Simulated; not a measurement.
# How long does CCSD(T) take for Sn2N2H6?

Sn2N2H6 has 10 atoms, and is taken here with a charge of +1 and with spin multiplicity 2. A run at the CCSD(T)/def2-SVP level (110 basis functions) took 61 s, on 4 threads of an Arm Neoverse V1, building on an earlier run. Every run below took under five minutes.

Neighbour distances: Sn–Sn 3.09 Å, Sn–N 2.07 Å, Sn–H 1.72 to 1.73 Å, N–H 1.02 Å. Single points, run with an electronic-structure code. Settings: unrestricted; no search from other starts; core potential; started from an earlier run. Each one ran with 4 threads of an Arm Neoverse V1.
- PBE-D4 (def2-TZVP, 198 functions): 3.8 s; energy −541.29711 hartree
- r²SCAN-D4 (def2-TZVP, 198 functions): 11 s; energy −541.53408 hartree
- PBE0-D4 (def2-TZVP, 198 functions): 14 s; energy −541.31298 hartree
- CCSD(T) (def2-SVP, 110 functions; 10 frozen orbitals): 61 s; energy −539.27758 hartree, correlation energy −0.59690 hartree

No ratio to PBE-D4/def2-TZVP is drawn for r²SCAN-D4/def2-TZVP, PBE0-D4/def2-TZVP or CCSD(T)/def2-SVP, because of different settings or a start from an earlier run.

The CCSD(T)/def2-SVP run was launched with `dft run in.yaml --threads 4 --pin off --events-out ev --progress --plain --max-ram 3916MiB`.

Times are wall-clock times, each measured once on a host shared with other jobs, which makes it rough. The program was a development build of December 2026, and later builds may differ in speed. The results hold for the settings shown, and need not be converged.
